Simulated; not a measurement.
# The cost of calculations on Si3H6F

Si3H6F (SMILES F[SiH2][SiH2][SiH2+]) has 10 atoms, and is taken here with a charge of +1 and with spin multiplicity 1. A run at the r²SCAN-D4/def2-SVP level (98 basis functions) needed 3.3 s, on 2 threads of an AMD EPYC 7R43 (Zen 3). Every run below took under ten seconds.

Neighbour distances: Si–Si 2.37 to 2.38 Å, Si–F 1.59 Å, Si–H 1.45 to 1.48 Å. Single points, computed with an electronic-structure code. Hardware for each run: 2 threads of an AMD EPYC 7R43 (Zen 3).
- r²SCAN-D4 (def2-SVP, 98 functions; no search from other starts): 3.3 s; energy −971.15441 hartree, HOMO–LUMO gap 2.46 eV
- HF (STO-3G, 38 functions): 0.37 s; energy −958.16138 hartree

No ratio is drawn from the two times, since the runs differ in settings.

The r²SCAN-D4/def2-SVP run was launched with `dft run input.yaml --threads 2 --pin off --max-ram 4350MiB --events-out events.jsonl --progress --plain --runs-dir runs`.

Each time is the wall time of a single run on a shared host, where other jobs can slow it. The times of the program are those of a development build of December 2026. Unless noted, its times include a search for a lower state from other starts. Results belong to these settings; their convergence is not shown here.
